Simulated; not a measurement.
# B4P4: results and run times by method

B4P4 has 8 atoms, and is taken here as neutral and with spin multiplicity 1. A run at the PBE0-D4/def2-TZVP level (272 basis functions) took 7.0 s, on 4 threads of an Arm Neoverse V1. Every run below took under ten seconds.

Neighbour distances: B–P 1.80 Å. Single points, computed with an electronic-structure code. Settings: def2-TZVP (272 functions); no search from other starts. Each one ran with 4 threads of an Arm Neoverse V1.

| Method | Energy (hartree) | HOMO–LUMO gap (eV) | Wall time | Notes |
| --- | --- | --- | --- | --- |
| PBE-D4 | −1464.10866 | 1.21 | 4.3 s | started from an earlier run |
| r²SCAN-D4 | −1464.70212 | 1.34 | 8.0 s | started from an earlier run |
| PBE0-D4 | −1464.21742 | 2.55 | 7.0 s |  |

No ratio to PBE-D4 is drawn for r²SCAN-D4 or PBE0-D4, because of different settings or a start from an earlier run.

The PBE0-D4 run was launched with `dft run in.yaml --threads 4 --pin off --events-out ev --progress --plain --max-ram 4787MiB`.

Times are wall-clock times, each measured once on a host shared with other jobs, which makes it rough. The times of the program are those of a development build of December 2026. Results belong to these settings; their convergence is not shown here.
